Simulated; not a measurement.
# Eu2Fe4As3P: results and run times by method

The system is a crystal of composition Eu2Fe4As3P. A relaxation of cell and atoms at the r²SCAN level (10 atoms, 4×4×4 k mesh) took 7.8 min, on 4 threads of an Intel Xeon Platinum 8488C (Sapphire Rapids). Every run below took under ten minutes.

Starting cell: 10 atoms, space group Amm2, edges of 5.528, 5.528 and 6.084 Å, angles of 90°, 117° and 90°, 16.56 Å³ per atom. Relaxations of cell and atoms, run with an electronic-structure code. Further output: populations. Settings: a 4×4×4 k mesh; spin-polarised. Each run used 4 threads of an Intel Xeon Platinum 8488C (Sapphire Rapids).
- PBE (plane waves to 420 eV with PAW): 1.9 min; relaxed volume 16.60 Å³/atom, no gap, net moment 13.61 μB
- PBEsol+U (plane waves to 420 eV with PAW; U = 6 eV on Eu): 1.9 min; relaxed volume 16.31 Å³/atom, no gap, net moment 14.10 μB
- r²SCAN (plane waves to 500 eV with PAW): 7.8 min; relaxed volume 17.94 Å³/atom, no gap, net moment 25.30 μB

No ratio to PBE is drawn for r²SCAN, since the runs differ in settings.

The r²SCAN run was launched with `dft run input.yaml --threads 4 --pin off --max-ram 10240MiB --backend cpu --events-out ev --progress --plain --runs-dir out`.

Times are wall-clock times, each measured once on a shared host, where other jobs can slow it. The program was a development build of December 2026, and later builds may differ in speed. With spin, its times can include a search for a lower state. Some runs may not have reached the lowest state. Results belong to these settings; their convergence is not shown here.
